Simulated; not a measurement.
# What PBE and CCSD(T) cost for Pb2O6

Pb2O6 has 8 atoms, and is taken here with a charge of +1 and with spin multiplicity 2. A run at the CCSD(T)/def2-SVP level (136 basis functions) finished in 4.7 min, on 4 threads of an Arm Neoverse V2, building on an earlier run.

Neighbour distances: Pb–Pb 3.46 Å, Pb–O 2.29 to 2.45 Å, O–O 1.31 to 1.54 Å. Single points, run with an electronic-structure code. Settings: unrestricted; no search from other starts; core potential. Each one ran with 4 threads of an Arm Neoverse V2.
- PBE-D4 (def2-TZVP, 286 functions; started from an earlier run): 9.0 s; energy −836.45297 hartree
- r²SCAN-D4 (def2-TZVP, 286 functions; started from an earlier run): 19 s; energy −836.76212 hartree
- PBE0-D4 (def2-TZVP, 286 functions): 60 s; energy −836.28292 hartree
- CCSD(T) (def2-SVP, 136 functions; 14 frozen orbitals; started from an earlier run): 4.7 min; energy −833.22379 hartree, correlation energy −1.36003 hartree

No ratio to PBE-D4/def2-TZVP is drawn for r²SCAN-D4/def2-TZVP, PBE0-D4/def2-TZVP or CCSD(T)/def2-SVP, because of different settings or a start from an earlier run. ⟨S²⟩ of the unrestricted determinant reaches 1.69, against 0.75 for a pure spin state. The T1 diagnostic reaches 0.048, so coupled cluster is less dependable here than usual.

The CCSD(T)/def2-SVP run was launched with `dft run in.yaml --threads 4 --pin off --events-out ev --progress --plain --max-ram 4787MiB`.

Each time is the wall time of a single run on a shared host, where other jobs can slow it. The times of the program are those of a development build of December 2026. Results belong to these settings; their convergence is not shown here.
